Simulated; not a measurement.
The cost of calculations on C2H7AlBe

C2H7AlBe (SMILES [CH3][BeH-][Al+][CH3]) has 11 atoms, and is taken here as neutral and with spin multiplicity 1. A run at the r²SCAN-D4/def2-SVP level (90 basis functions) needed 1.5 s, on 2 threads of an Arm Neoverse V1.

Neighbour distances include: Al–C 2.02 Å, Be–Al 2.26 Å, Be–C 1.79 Å, C–H 1.09 to 1.10 Å. Single points, run with an electronic-structure code. Each one ran with 2 threads of an Arm Neoverse V1.

Method     Basis                    Energy (hartree)  Wall time  Notes
r²SCAN-D4  def2-SVP (90 functions)  −337.28898        1.5 s      no search from other starts
HF         STO-3G (31 functions)    −332.32393        0.12 s

No cost ratio is given, since the runs differ in settings.

The r²SCAN-D4/def2-SVP run was launched with:
    dft run input.yaml --threads 2 --pin off --max-ram 4350MiB --events-out events.jsonl --progress --plain --runs-dir runs

Each time is the wall time of a single run on a shared host, where other jobs can slow it. The program was a development build of December 2026, and later builds may differ in speed. Unless noted, its times include a search for a lower state from other starts. The results hold for the settings shown, and need not be converged.
